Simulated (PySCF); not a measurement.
C4H9F2O2: results and run times by method

C4H9F2O2 (SMILES CC(=O)CC[O-].F.F) has 17 atoms, and is taken here with a charge of −1 and with spin multiplicity 1. An NMR calculation at the PBE0/pcSseg-1 level (181 basis functions) finished in 2.5 min in PySCF, on 1 thread of an AMD EPYC. Every run below took under ten minutes.

Neighbour distances: C–O 1.22 to 1.37 Å, C–C 1.50 to 1.56 Å, F–H 1.05 to 1.09 Å, C–H 1.09 to 1.11 Å. No bond of normal length joins C4H7O2, HF and HF, which come within 1.30 Å. NMR calculations, run with PySCF 2.14.0 (with in-house routines). Settings: density fitting. Hardware for each run: 1 thread of an AMD EPYC.

Method  Basis                     Mean C shielding (ppm)  Mean H shielding (ppm)  HOMO–LUMO gap (eV)  Wall time  Notes
KT2     IGLO-II (230 functions)   103.2                   26.45                   3.92                4.9 min
PBE0    pcSseg-1 (181 functions)  94.1                    25.82                   6.37                2.5 min    also field gradients

No ratio is drawn from the two times, since the runs differ in settings. A busy host probably lengthened the runs of KT2/IGLO-II and PBE0/pcSseg-1.

Times are wall-clock times, each measured once on a shared host, where other jobs can slow it. Results belong to these settings; their convergence is not shown here.
